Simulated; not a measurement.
# The cost of calculations on Si47C47Cl

The system is a supercell of composition Si47C47Cl with a charge of +1 per cell. A run at the HSE06 level (95 atoms, 1×1×1 shifted k mesh) finished in 44 s, on one NVIDIA H100 GPU and 4 threads of an AMD EPYC 7R13 (Zen 3), building on an earlier run. Every run below took under a minute.

Cell: 95 atoms, edges of 10.718, 10.718 and 10.129 Å, angles of 90°, 90° and 120°, 10.61 Å³ per atom. Single points with forces, computed with an electronic-structure code. Settings: spin-polarised; total moment held. Each one ran with one NVIDIA H100 GPU and 4 threads of an AMD EPYC 7R13 (Zen 3).

| Method | Basis | k mesh | Gap (eV) | Largest force (eV/Å) | Net moment (μB) | Wall time | Notes |
| --- | --- | --- | --- | --- | --- | --- | --- |
| PBE | PAW (an earlier set), 420 eV | 2×2×2 shifted | 0.76 | 0.061 | 2.00 | 16 s | started from an earlier run; also populations, field gradients and analysis of states |
| r²SCAN | PAW (an earlier set), 500 eV | 1×1×1 shifted | 0.94 | 0.230 | 2.00 | 3.5 s |  |
| HSE06 | PAW (an earlier set), 420 eV | 1×1×1 shifted | – | 0.303 | – | 44 s | started from an earlier run; also populations, field gradients and analysis of states |

No ratio to PBE is drawn for r²SCAN or HSE06, since the runs differ in settings. At one k point in this cell, the results of HSE06 may be off.

Each time is the wall time of a single run on a shared host, where other jobs can slow it. Other jobs may have used the GPU too. The times of the program are those of a development build of December 2026. With spin, its times can include a search for a lower state. Gaps lie between the cell's highest filled and lowest empty level on the k mesh. Results belong to these settings; their convergence is not shown here.
